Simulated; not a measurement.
# MgGeHO: results and run times by method

MgGeHO has 4 atoms, and is taken here as neutral and with spin multiplicity 2. A run at the CCSD(T)/def2-TZVPP level (125 basis functions) needed 1.8 min, on 2 threads of an Arm Neoverse V1. Every run below took under five minutes.

Neighbour distances: Mg–Ge 2.79 Å, Ge–O 1.81 Å, O–H 0.96 Å. Single points, run with an electronic-structure code. Settings: def2-TZVPP (125 functions); unrestricted. Each one ran with 2 threads of an Arm Neoverse V1.

| Method | Energy (hartree) | Correlation energy (hartree) | Wall time | Notes |
| --- | --- | --- | --- | --- |
| PBE-D4 | −2352.42199 | – | 4.5 s |  |
| r²SCAN-D4 | −2352.85277 | – | 19 s |  |
| B3LYP-D4 | −2353.00384 | – | 7.0 s |  |
| PBE0-D4 | −2352.48210 | – | 6.0 s |  |
| ωB97M-V | −2352.77880 | – | 25 s |  |
| CCSD(T) | −2351.13378 | −0.68149 | 1.8 min | 11 frozen orbitals |

No ratio to PBE-D4 is drawn for the higher levels, because of different settings or searches for a lower state. ⟨S²⟩ of the unrestricted determinant reaches 1.38, against 0.75 for a pure spin state.

The CCSD(T) run was launched with `dft run in.yaml --threads 2 --pin off --events-out ev --progress --plain --max-ram 4352MiB`.

Each time is the wall time of a single run on a shared host, where other jobs can slow it. The times of the program are those of a development build of December 2026. Unless noted, its times include a search for a lower state from other starts. Results belong to these settings; their convergence is not shown here.
